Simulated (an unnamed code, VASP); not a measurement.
# How long does HSE06 take for SrSb2O6?

The system is a crystal of composition SrSb2O6. A run at the HSE06 level (9 atoms, 2×2×2 k mesh) finished in 11 min in VASP, with 1 MPI rank on an AMD EPYC 7R13 (Zen 3).

Starting cell: 9 atoms, space group P-31m, edges of 5.354, 5.354 and 5.442 Å, angles of 90°, 90° and 120°, 15.01 Å³ per atom. Relaxations of cell and atoms, run with the unnamed code. Settings: a 6×6×4 k mesh; no spin polarisation.

| Method | Basis | Relaxed volume (Å³/atom) | Gap (eV) |
| --- | --- | --- | --- |
| PBE | PAW, 420 eV | 15.06 | 2.80 |
| r²SCAN | PAW, 500 eV | 14.54 | 3.72 |

Another cell: 9 atoms, space group P-31m, edges of 5.346, 5.346 and 5.441 Å, angles of 90°, 90° and 60°, 14.96 Å³ per atom. Single point with forces and stress, computed with VASP 6.6.1. Settings: plane waves to 520 eV with PAW (O, Sb, Sr_sv); a 2×2×2 k mesh; no spin polarisation. HSE06 (PRECFOCK = Fast) took 11 min with 1 MPI rank on an AMD EPYC 7R13 (Zen 3). Result: gap 4.69 eV, pressure −1.9 GPa, largest force 0.590 eV/Å.

The forces show that the atoms are well away from equilibrium. The time of HSE06 includes a first step with PBE, which took 28 s. A busy host probably lengthened the run of HSE06.

Each step of the HSE06 run was launched with `mpirun -np 1 vasp_std > vasp.out`.

Each time is the wall time of a single run on a shared host, where other jobs can slow it. The unnamed code was a development build of December 2026. Gaps are read on the k mesh, which can miss the band edges. The results hold for the settings shown, and need not be converged.
